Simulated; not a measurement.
# Timings for CH8ClNSi: PBE, CCSD(T) and more

CH8ClNSi has 12 atoms, and is taken here as neutral and with spin multiplicity 1. A run at the CCSD(T)/def2-TZVPP level (258 basis functions) finished in 72 s, on 4 threads of an Intel Xeon Platinum 8488C (Sapphire Rapids).

Neighbour distances include: Si–N 1.72 Å, Si–C 1.86 Å, Cl–H 1.29 Å, Si–H 1.49 to 1.51 Å. No bond of normal length joins CH7NSi and HCl, which come within 1.80 Å. The geometry need not be a minimum. Single points, computed with an electronic-structure code. Each run used 4 threads of an Intel Xeon Platinum 8488C (Sapphire Rapids).

| Method | Basis | Energy (hartree) | Correlation energy (hartree) | HOMO–LUMO gap (eV) | Wall time | Notes |
| --- | --- | --- | --- | --- | --- | --- |
| LDA | def2-TZVPP (258 functions) | −843.93797 | – | – | 1.2 s |  |
| PBE-D4 | def2-TZVPP (258 functions) | −847.00088 | – | – | 1.6 s |  |
| B97M-V | def2-TZVPP (258 functions) | −847.26846 | – | – | 4.9 s |  |
| r²SCAN-D4 | def2-TZVPP (258 functions) | −847.35446 | – | – | 2.5 s |  |
| HF | STO-3G (36 functions) | −835.97625 | – | – | 0.15 s |  |
| B3LYP-D4 | def2-TZVPP (258 functions) | −847.52965 | – | – | 2.3 s |  |
| PBE0-D4 | def2-TZVPP (258 functions) | −847.08271 | – | 7.88 | 2.2 s |  |
| ωB97M-V | def2-TZVPP (258 functions) | −847.36287 | – | – | 5.5 s |  |
| PBE-QIDH | def2-TZVPP (258 functions) | −846.89879 | – | – | 4.1 s | 12 frozen orbitals |
| MP2 | def2-QZVPP (494 functions) | −846.33412 | −0.79444 | – | 18 s | 12 frozen orbitals |
| RPA@PBE | def2-TZVPP (258 functions) | −846.73117 | −1.26587 | – | 3.3 s | 12 frozen orbitals |
| CCSD(T) | def2-TZVPP (258 functions) | −846.33826 | −0.82573 | – | 72 s | 12 frozen orbitals |

At the same numerical settings on the same kind of machine, PBE-QIDH/def2-TZVPP took about 2.5 times as long as PBE-D4/def2-TZVPP, RPA@PBE/def2-TZVPP about 2.0 times and CCSD(T)/def2-TZVPP about 44 times. No ratio to PBE-D4/def2-TZVPP is drawn for MP2/def2-QZVPP, since the runs differ in settings.

The CCSD(T)/def2-TZVPP run was launched with `dft run in.yaml --threads 4 --pin off --events-out ev --progress --plain --max-ram 9574MiB`.

Each time is the wall time of a single run on a shared host, where other jobs can slow it. The times of the program are those of a development build of December 2026. Unless noted, its times include a search for a lower state from other starts. Results belong to these settings; their convergence is not shown here.
